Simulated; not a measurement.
# Timings for Sc5Ge3: PBE and r²SCAN

The system is a crystal of composition Sc5Ge3. A run at the r²SCAN level (16 atoms, 5×5×6 k mesh) took 2.1 min, on 1 thread of an Intel Xeon Platinum 8259CL (Cascade Lake).

Cell: 16 atoms, space group P6_3/mcm, edges of 7.943, 7.943 and 5.912 Å, angles of 90°, 90° and 120°, 20.19 Å³ per atom. Single points with forces and stress, computed with an electronic-structure code. Settings: no spin polarisation.

| Method | Basis | k mesh | Gap (eV) | Pressure (GPa) | Largest force (eV/Å) | Wall time | Hardware | Notes |
| --- | --- | --- | --- | --- | --- | --- | --- | --- |
| PBE | PAW, 420 eV | 3×3×4 | none | 0.5 | 0.037 | 23 s | 1 thread, Arm Neoverse V1 |  |
| r²SCAN | PAW, 500 eV | 5×5×6 | none | −0.3 | 0.029 | 2.1 min | 1 thread, Intel Xeon Platinum 8259CL (Cascade Lake) | also populations and field gradients |

No ratio is drawn from the two times, since the runs differ in hardware and settings.

The r²SCAN run was launched with `dft run input.yaml --threads 1 --pin off --max-ram 2560MiB --backend cpu --events-out ev --progress --plain --runs-dir out`.

Each time is the wall time of a single run on a host shared with other jobs, which makes it rough. The times of the program are those of a development build of December 2026. The results hold for the settings shown, and need not be converged.
